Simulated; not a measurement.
# The cost of calculations on CHF2OSi

CHF2OSi (SMILES O=[C][SiH](F)F) has 6 atoms, and is taken here as neutral and with spin multiplicity 2. A run at the MP2/def2-TZVPP level (180 basis functions) took 11 s, on 1 thread of an Arm Neoverse V1.

Neighbour distances: Si–F 1.60 Å, Si–C 1.92 Å, C–O 1.18 Å, Si–H 1.48 Å. Single points, run with an electronic-structure code. Settings: unrestricted. Each run used 1 thread of an Arm Neoverse V1.
- PBE0 (def2-TZVPD, 209 functions; also forces): 18 s; energy −602.89361 hartree, dipole 1.40 D
- MP2 (def2-TZVPP, 180 functions; 9 frozen orbitals): 11 s; energy −602.33384 hartree, correlation energy −0.96753 hartree
- CCSD(T) (def2-SVP, 79 functions; 9 frozen orbitals): 21 s; energy −601.63700 hartree, correlation energy −0.78416 hartree

No ratio to PBE0/def2-TZVPD is drawn for MP2/def2-TZVPP or CCSD(T)/def2-SVP, since the runs differ in settings.

Another geometry was used too. Neighbour distances: Si–F 1.59 to 1.60 Å, Si–C 1.86 Å, C–O 1.17 Å, Si–H 1.44 Å. Single point, computed with an electronic-structure code. Settings: def2-SVP (79 functions); unrestricted; no search from other starts. r²SCAN-D4 took 3.9 s on 1 thread of an Arm Neoverse V1. Result: energy −602.66076 hartree.

The MP2/def2-TZVPP run was launched with `dft run input.yaml --threads 1 --pin off --max-ram 2610MiB --events-out events.jsonl --progress --plain --runs-dir runs`.

Each time is the wall time of a single run on a shared host, where other jobs can slow it. The times of the program are those of a development build of December 2026. Unless noted, its times include a search for a lower state from other starts. The results hold for the settings shown, and need not be converged.
